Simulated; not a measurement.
# What PBE and CCSD(T) cost for CH6LiNSi

CH6LiNSi has 10 atoms, and is taken here as neutral and with spin multiplicity 1. A run at the CCSD(T)/def2-TZVPP level (207 basis functions) finished in 71 s, on 2 threads of an Arm Neoverse V2. Every run below took under five minutes.

Neighbour distances include: Si–N 2.02 Å, Li–Si 2.38 Å, C–N 1.25 Å, Li–N 1.82 Å. Single points, computed with an electronic-structure code. Settings: def2-TZVPP (207 functions). Hardware for each run: 2 threads of an Arm Neoverse V2.
- PBE-D4: 2.5 s; energy −393.20180 hartree
- r²SCAN-D4: 5.5 s; energy −393.40820 hartree
- B3LYP-D4: 3.0 s; energy −393.54644 hartree
- PBE0-D4: 3.2 s; energy −393.24128 hartree, HOMO–LUMO gap 5.01 eV
- ωB97M-V: 11 s; energy −393.41458 hartree
- CCSD(T) (7 frozen orbitals): 71 s; energy −392.83761 hartree, correlation energy −0.63655 hartree

On like hardware and at like settings, r²SCAN-D4 took about 2.2 times as long as PBE-D4, ωB97M-V about 4.4 times and CCSD(T) about 28 times.

The CCSD(T) run was launched with `dft run in.yaml --threads 2 --pin off --events-out ev --progress --plain --max-ram 4352MiB`.

Times are wall-clock times, each measured once on a shared host, where other jobs can slow it. The times of the program are those of a development build of December 2026. Unless noted, its times include a search for a lower state from other starts. Results belong to these settings; their convergence is not shown here.
